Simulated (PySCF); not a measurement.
# What WP04 and PBE0 cost for CH7Ge3N

CH7Ge3N (SMILES N#[C][GeH2][GeH2][GeH3]) has 12 atoms, and is taken here as neutral and with spin multiplicity 1. An NMR calculation at the PBE0/pcSseg-1 level (192 basis functions) took 30 s in PySCF, on 1 thread of an Arm Neoverse V2. Every run below took under five minutes.

Neighbour distances: Ge–Ge 2.42 to 2.43 Å, Ge–C 1.93 Å, C–N 1.16 Å, Ge–H 1.54 Å. NMR calculations, computed with PySCF 2.14.0 (with in-house routines). Settings: density fitting. Each run used 1 thread of an Arm Neoverse V2.

| Method | Basis | Mean C shielding (ppm) | Mean H shielding (ppm) | HOMO–LUMO gap (eV) | Wall time | Notes |
| --- | --- | --- | --- | --- | --- | --- |
| PBE0 | pcSseg-1 (192 functions) | 61.9 | 27.27 | 7.70 | 30 s | also field gradients |
| WP04 | pcSseg-2 (359 functions) | 46.8 | 27.99 | 6.70 | 97 s |  |

No cost ratio is given, since the runs differ in settings.

Each time is the wall time of a single run on a shared host, where other jobs can slow it. Results belong to these settings; their convergence is not shown here.
